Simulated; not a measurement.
# How long does r²SCAN take for CH7InMgSi?

CH7InMgSi has 11 atoms, and is taken here as neutral and with spin multiplicity 1. A run at the r²SCAN-D4/def2-SVP level (111 basis functions) finished in 2.7 s, on 2 threads of an Arm Neoverse V1. Every run below took under ten seconds.

Neighbour distances include: In–C 2.37 Å, Mg–Si 3.13 Å, Si–C 1.88 Å, Mg–C 2.70 Å. Single points, run with an electronic-structure code. Each one ran with 2 threads of an Arm Neoverse V1.
- r²SCAN-D4 (def2-SVP, 111 functions; no search from other starts; core potential): 2.7 s; energy −721.76235 hartree
- HF (STO-3G, 57 functions): 0.51 s; energy −6206.95580 hartree

No ratio is drawn from the two times, since the runs differ in settings.

The r²SCAN-D4/def2-SVP run was launched with `dft run input.yaml --threads 2 --pin off --max-ram 4350MiB --events-out events.jsonl --progress --plain --runs-dir runs`.

Each time is the wall time of a single run on a host shared with other jobs, which makes it rough. The program was a development build of December 2026, and later builds may differ in speed. Unless noted, its times include a search for a lower state from other starts. The results hold for the settings shown, and need not be converged.
